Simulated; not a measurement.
# CHCuFLiSi: results and run times by method

CHCuFLiSi has 6 atoms, and is taken here as neutral and with spin multiplicity 1. A run at the r²SCAN-D4/def2-SVP level (91 basis functions) needed 3.6 s, on 2 threads of an Intel Xeon at 2.5 GHz (Skylake/Cascade Lake). Every run below took under ten seconds.

Neighbour distances include: Cu–C 1.94 Å, Si–C 1.75 Å, Li–Si 2.56 Å, Li–F 1.59 Å. Single points, computed with an electronic-structure code. Each run used 2 threads of an Intel Xeon at 2.5 GHz (Skylake/Cascade Lake).
- r²SCAN-D4 (def2-SVP, 91 functions; no search from other starts): 3.6 s; energy −2075.49782 hartree
- HF (STO-3G, 43 functions): 5.1 s; energy −2049.20362 hartree

No cost ratio is given, since the runs differ in settings.

The r²SCAN-D4/def2-SVP run was launched with `dft run input.yaml --threads 2 --pin off --max-ram 4350MiB --events-out events.jsonl --progress --plain --runs-dir runs`.

Times are wall-clock times, each measured once on a shared host, where other jobs can slow it. The times of the program are those of a development build of December 2026. Unless noted, its times include a search for a lower state from other starts. Results belong to these settings; their convergence is not shown here.
